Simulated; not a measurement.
# How long does HSE06 take for Y15InO24?

The system is a supercell of composition Y15InO24 with a charge of +1 per cell. A run at the HSE06 level (40 atoms, 1×1×1 shifted k mesh) needed 4.4 min, on 8 threads of an Arm Neoverse V2, building on an earlier run. Every run below took under five minutes.

Cell: 40 atoms, edges of 9.229 Å, angles of 109.5°, 15.13 Å³ per atom. Single points with forces, run with an electronic-structure code. Settings: a 1×1×1 shifted k mesh; spin-polarised; total moment held. Hardware for each run: 8 threads of an Arm Neoverse V2.
- LDA (plane waves to 420 eV with PAW (an earlier set)): 13 s; gap 0.06 eV, largest force 0.156 eV/Å, net moment 1.00 μB
- PBE (plane waves to 550 eV with PAW (an earlier set)): 18 s; gap 0.07 eV, largest force 0.024 eV/Å, net moment 1.00 μB
- r²SCAN (plane waves to 500 eV with PAW (an earlier set)): 27 s; gap 0.10 eV, largest force 0.206 eV/Å, net moment 1.00 μB
- HSE06 (plane waves to 420 eV with PAW (an earlier set); started from an earlier run; also populations, field gradients and analysis of states): 4.4 min; gap 0.45 eV, largest force 0.364 eV/Å, net moment 1.00 μB

No ratio to PBE is drawn for r²SCAN or HSE06, since the runs differ in settings. From LDA to HSE06 the gap goes from 0.06 to 0.45 eV. At one k point in this cell, the results of HSE06 may be off.

The HSE06 run was launched with `dft run input.yaml --threads 8 --pin off --max-ram 18841MiB --backend cpu --events-out ev --progress --plain --runs-dir out`.

Each time is the wall time of a single run on a host shared with other jobs, which makes it rough. The program was a development build of December 2026, and later builds may differ in speed. With spin, its times can include a search for a lower state. Gaps lie between the cell's highest filled and lowest empty level on the k mesh. The 1×1×1 mesh is coarse, and a denser one would cost more. The results hold for the settings shown, and need not be converged.
